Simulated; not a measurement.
# How long does PBE0 take for C3H4AlF?

C3H4AlF (SMILES FC=C=[CH][AlH2]) has 9 atoms, and is taken here as neutral and with spin multiplicity 1. A geometry optimisation at the PBE0-D4/def2-SVP level (94 basis functions) took 20 s, on 1 thread of an AMD EPYC 9R45 (Zen 5). Every run below took under five minutes.

Neighbour distances at the start include: Al–C 1.96 Å, C–F 1.35 Å, C–C 1.32 Å, Al–H 1.60 Å. Geometry optimisations, computed with an electronic-structure code. Settings: def2-SVP (94 functions).
- CAM-B3LYP-D4: 66 s on 1 thread of an Arm Neoverse V2; energy −458.57895 hartree, dipole 1.53 D
- PBE0-D4: 20 s on 1 thread of an AMD EPYC 9R45 (Zen 5); energy −458.31479 hartree, dipole 1.48 D

No cost ratio is given, since the runs differ in hardware.

The PBE0-D4 run was launched with `dft run input.yaml --threads 1 --pin off --max-ram 2560MiB --backend cpu --events-out ev --progress --plain --runs-dir out`.

Times are wall-clock times, each measured once on a host shared with other jobs, which makes it rough. The times of the program are those of a development build of December 2026. Unless noted, its times include a search for a lower state from other starts. Results belong to these settings; their convergence is not shown here.
